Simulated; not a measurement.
# C5H12Ge at 3 levels of theory: results, times and hardware

C5H12Ge (SMILES CC1C[CH]([GeH3])C1) has 18 atoms, and is taken here as neutral and with spin multiplicity 1. A run at the CCSD(T)/def2-SVP level (162 basis functions) took 62 s, on 2 threads of an Intel Xeon Platinum 8488C (Sapphire Rapids). Every run below took under five minutes.

Neighbour distances: Ge–C 1.96 Å, C–C 1.51 to 1.55 Å, Ge–H 1.54 Å, C–H 1.10 Å. Single points, run with an electronic-structure code. Hardware for each run: 2 threads of an Intel Xeon Platinum 8488C (Sapphire Rapids).
- MP2 (def2-TZVPP, 371 functions; 14 frozen orbitals): 25 s; energy −2272.85428 hartree, correlation energy −1.12961 hartree
- CCSD(T) (def2-SVP, 162 functions; 14 frozen orbitals): 62 s; energy −2272.30059 hartree, correlation energy −1.04845 hartree

No cost ratio is given, since the runs differ in settings.

Another geometry was used too. Neighbour distances: Ge–C 1.97 Å, C–C 1.52 to 1.54 Å, Ge–H 1.50 Å, C–H 1.09 Å. Single point, run with an electronic-structure code. Settings: def2-SVP (162 functions); no search from other starts. r²SCAN-D4 took 3.6 s on 2 threads of an Intel Xeon Platinum 8488C (Sapphire Rapids). Result: energy −2274.18276 hartree, HOMO–LUMO gap 7.49 eV.

The CCSD(T)/def2-SVP run was launched with `dft run input.yaml --threads 2 --pin off --max-ram 5220MiB --events-out events.jsonl --progress --plain --runs-dir runs`.

Each time is the wall time of a single run on a host shared with other jobs, which makes it rough. The times of the program are those of a development build of December 2026. Unless noted, its times include a search for a lower state from other starts. The results hold for the settings shown, and need not be converged.
